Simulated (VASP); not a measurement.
# The cost of calculations on Cd4P6Br2

The system is a disordered cell of composition Cd4P6Br2. A run at the r²SCAN level (12 atoms, 3×3×2 shifted k mesh) took 4.7 min in VASP, with 1 MPI rank on an Intel Xeon. Every run below took under five minutes.

Cell: 12 atoms, edges of 4.879, 5.842 and 8.869 Å, angles of 74.2°, 89.8° and 89.8°, 20.27 Å³ per atom. Single point with forces and stress, computed with VASP 6.6.1. Settings: plane waves to 440 eV with PAW (Br, Cd, P); a 3×3×2 shifted k mesh; no spin polarisation. r²SCAN took 4.7 min with 1 MPI rank on an Intel Xeon. Result: gap 0.97 eV, pressure 4.9 GPa, largest force 0.095 eV/Å.

The time of r²SCAN includes a first step with PBE, which took 79 s.

Another structure of this composition: 12 atoms, edges of 6.144, 6.425 and 7.152 Å, angles of 88.9°, 78.2° and 93.9°, 22.96 Å³ per atom. Single point with forces, stress and fields on a grid, run with VASP 6.6.1. Settings: plane waves to 400 eV with PAW (Br, Cd, P); a 3×3×2 k mesh; no spin polarisation. PBE took 83 s with 1 MPI rank on an Intel Xeon. Result: gap 0.07 eV, pressure −2.2 GPa, largest force 1.885 eV/Å.

The forces show that the atoms are well away from equilibrium.

Each step of the r²SCAN run was launched with `mpirun -np 1 vasp_std > vasp.out`.

Times are wall-clock times, each measured once on a host shared with other jobs, which makes it rough. Gaps lie between the cell's highest filled and lowest empty level on the k mesh. Results belong to these settings; their convergence is not shown here.
